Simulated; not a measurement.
# Cu2CdSnTe4 at 3 levels of theory: results, times and hardware

The system is a crystal of composition Cu2CdSnTe4. A run at the r²SCAN level (8 atoms, 6×6×6 k mesh) finished in 71 s, on 2 threads of an Arm Neoverse V1. Every run below took under five minutes.

Cell: 8 atoms, space group I-42m, edges of 7.606 Å, angles of 131.5°, 131.5° and 71.1°, 30.25 Å³ per atom. Single points with forces and stress, run with an electronic-structure code. Settings: a 6×6×6 k mesh; no spin polarisation. Hardware for each run: 2 threads of an Arm Neoverse V1.

| Method | Basis | Gap (eV) | Pressure (GPa) | Largest force (eV/Å) | Wall time | Notes |
| --- | --- | --- | --- | --- | --- | --- |
| PBE | PAW, 420 eV | none | 1.4 | 0.129 | 49 s | also bands on a path |
| r²SCAN | PAW, 500 eV | 0.16 | 0.0 | 0.001 | 71 s |  |

No ratio is drawn from the two times, since the runs differ in settings.

Starting cell: 8 atoms, space group I-42m, edges of 7.541 Å, angles of 131.5°, 131.5° and 71°, 29.44 Å³ per atom. Relaxation of cell and atoms, computed with an electronic-structure code. Settings: plane waves to 500 eV with PAW; a 6×6×6 k mesh; no spin polarisation. r²SCAN+rVV10 took 2.8 min on 4 threads of an Arm Neoverse V1. Result: relaxed volume 29.73 Å³/atom, gap 0.19 eV.

The r²SCAN run was launched with `dft run input.yaml --threads 2 --pin off --max-ram 3686MiB --backend cpu --events-out ev --progress --plain --runs-dir out`.

Times are wall-clock times, each measured once on a shared host, where other jobs can slow it. The times of the program are those of a development build of December 2026. Gaps are read on the k mesh, which can miss the band edges. The results hold for the settings shown, and need not be converged.
